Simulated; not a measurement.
# C4H2ClFO: results and run times by method

C4H2ClFO (SMILES Fc1cocc1Cl) has 9 atoms, and is taken here as neutral and with spin multiplicity 1. A run at the CCSD(T)/def2-SVP level (112 basis functions) finished in 30 s, on 2 threads of an Intel Xeon at 2.5 GHz (Skylake/Cascade Lake). Every run below took under a minute.

Neighbour distances include: C–Cl 1.72 Å, C–F 1.33 Å, C–O 1.36 to 1.37 Å, C–C 1.38 to 1.44 Å. Single points, computed with an electronic-structure code. Hardware for each run: 2 threads of an Intel Xeon at 2.5 GHz (Skylake/Cascade Lake).
- MP2 (def2-TZVPP, 256 functions; 11 frozen orbitals): 21 s; energy −787.80635 hartree, correlation energy −1.28891 hartree
- CCSD(T) (def2-SVP, 112 functions; 11 frozen orbitals): 30 s; energy −787.05241 hartree, correlation energy −1.08087 hartree

No ratio is drawn from the two times, since the runs differ in settings.

Another geometry was used too. Neighbour distances include: C–Cl 1.71 Å, C–F 1.33 Å, C–O 1.34 Å, C–C 1.36 to 1.42 Å. Single point, computed with an electronic-structure code. Settings: def2-SVP (112 functions); no search from other starts. r²SCAN-D4 took 3.6 s on 2 threads of an Intel Xeon at 2.5 GHz (Skylake/Cascade Lake). Result: energy −788.26009 hartree, HOMO–LUMO gap 5.16 eV.

The CCSD(T)/def2-SVP run was launched with `dft run input.yaml --threads 2 --pin off --max-ram 5220MiB --events-out events.jsonl --progress --plain --runs-dir runs`.

Each time is the wall time of a single run on a host shared with other jobs, which makes it rough. The times of the program are those of a development build of December 2026. Unless noted, its times include a search for a lower state from other starts. Results belong to these settings; their convergence is not shown here.
